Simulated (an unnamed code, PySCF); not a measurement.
# What CCSD(T) cost for HfSiH3OCl3

HfSiH3OCl3 has 9 atoms, and is taken here as neutral and with spin multiplicity 1. A run at the CCSD(T)/def2-TZVPP level (297 basis functions) needed 6.5 s in the unnamed code, on one NVIDIA H100 GPU and 2 threads of an AMD EPYC 7R13 (Zen 3).

Neighbour distances include: Hf–Cl 2.33 Å, Hf–Si 3.55 Å, Hf–O 1.90 Å, Si–O 1.65 Å. Single points, run with the unnamed code. Settings: core potential. Each one ran with one NVIDIA H100 GPU and 2 threads of an AMD EPYC 7R13 (Zen 3).

| Method | Basis | Energy (hartree) | Correlation energy (hartree) | HOMO–LUMO gap (eV) | Dipole (D) | Wall time | Notes |
| --- | --- | --- | --- | --- | --- | --- | --- |
| LDA | def2-TZVPP (297 functions) | −1789.30369 | – | 5.48 | – | 8.5 s |  |
| revPBE-D4 | def2-TZVPP (297 functions) | −1795.31615 | – | 5.66 | – | 5.5 s |  |
| B97M-V | def2-TZVPP (297 functions) | −1795.15492 | – | 6.30 | – | 7.5 s |  |
| r²SCAN-D4 | def2-TZVPP (297 functions) | −1795.47152 | – | 6.17 | 1.90 | 7.5 s | also forces |
| HSE06-D4 | def2-TZVPP (297 functions) | −1794.89466 | – | 7.08 | – | 3.3 s |  |
| LC-ωPBE | def2-TZVPP (297 functions) | −1795.09634 | – | 12.91 | – | 5.5 s |  |
| PBE0-D4 | def2-TZVPP (297 functions) | −1794.92933 | – | 7.86 | – | 6.0 s |  |
| B2PLYP | def2-TZVPP (297 functions) | −1794.93940 | – | – | – | 6.0 s | 21 frozen orbitals |
| MP2 | def2-QZVPP (508 functions) | −1793.42238 | −1.37146 | – | – | 4.8 s | 21 frozen orbitals |
| RPA@PBE | def2-TZVPP (297 functions) | −1793.88618 | −1.98307 | – | – | 10 s | 21 frozen orbitals |
| CCSD(T) | def2-TZVPP (297 functions) | −1793.34602 | −1.34704 | – | – | 6.5 s | 21 frozen orbitals |

No ratio to LDA/def2-TZVPP is drawn for the higher levels, because of different settings or a GPU on a shared host.

Neighbour distances include: Hf–Cl 2.33 Å, Hf–Si 3.55 Å, Hf–O 1.90 Å, Si–O 1.65 Å. Single points, run with PySCF 2.14.0. Settings: density fitting; core potential. Each run used 2 threads of an Arm Neoverse V1.

| Method | Basis | Energy (hartree) | Correlation energy (hartree) | HOMO–LUMO gap (eV) | Dipole (D) | Notes |
| --- | --- | --- | --- | --- | --- | --- |
| PBE-D4 | def2-TZVPP (297 functions) | −1794.82131 | – | 5.62 | 1.89 |  |
| r²SCAN-D4 | def2-TZVPP (297 functions) | −1795.47178 | – | 6.17 | 1.91 |  |
| ωB97M-V | def2-TZVPP (297 functions) | −1795.40475 | – | 12.21 | 1.87 |  |
| PBE-QIDH | def2-TZVPP (297 functions) | −1794.50371 | – | – | – | 21 frozen orbitals |
| MP2 | def2-TZVPP (297 functions) | −1793.23505 | −1.23612 | – | – | 21 frozen orbitals |
| CCSD(T) | def2-SVP (133 functions) | −1792.27845 | −0.97092 | – | – | 21 frozen orbitals |

The CCSD(T)/def2-TZVPP run was launched with `dft run in.yaml --threads 2 --pin off --events-out ev --progress --plain --max-ram 32768MiB --backend cuda --devices 0, --max-vram 18GiB`.

Times are wall-clock times, each measured once on a host shared with other jobs, which makes it rough. Other jobs may have used the GPU too. The unnamed code was a development build of December 2026, and later builds may differ in speed. Unless noted, its times include a search for a lower state from other starts. Results belong to these settings; their convergence is not shown here.
